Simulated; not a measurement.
# What PBE and HSE06 cost for Si8HO15

The system is a supercell of composition Si8HO15 with a charge of −1 per cell. A run at the HSE06 level (24 atoms, 1×1×1 shifted k mesh) needed 4.6 s, on 8 threads of an Intel Xeon 6975P-C (Granite Rapids), building on an earlier run. Every run below took under ten seconds.

Cell: 24 atoms, edges of 8.726, 8.726 and 7.186 Å, angles of 65.7°, 65.7° and 48.6°, 15.27 Å³ per atom. Single points with forces, computed with an electronic-structure code. Settings: a 1×1×1 shifted k mesh; no spin polarisation. Each one ran with 8 threads of an Intel Xeon 6975P-C (Granite Rapids).

| Method | Basis | Gap (eV) | Largest force (eV/Å) | Wall time | Notes |
| --- | --- | --- | --- | --- | --- |
| PBE | PAW (an earlier set), 550 eV | 2.80 | 0.028 | 1.2 s |  |
| r²SCAN | PAW (an earlier set), 500 eV | 3.12 | 0.579 | 1.5 s |  |
| HSE06 | PAW (an earlier set), 420 eV | 3.89 | 0.546 | 4.6 s | started from an earlier run; also populations and analysis of states |

No ratio to PBE is drawn for r²SCAN or HSE06, since the runs differ in settings.

The HSE06 run was launched with `dft run input.yaml --threads 8 --pin off --max-ram 18841MiB --backend cpu --events-out ev --progress --plain --runs-dir out`.

Each time is the wall time of a single run on a host shared with other jobs, which makes it rough. The program was a development build of December 2026, and later builds may differ in speed. Gaps lie between the cell's highest filled and lowest empty level on the k mesh. The 1×1×1 mesh is coarse, and a denser one would cost more. The results hold for the settings shown, and need not be converged.
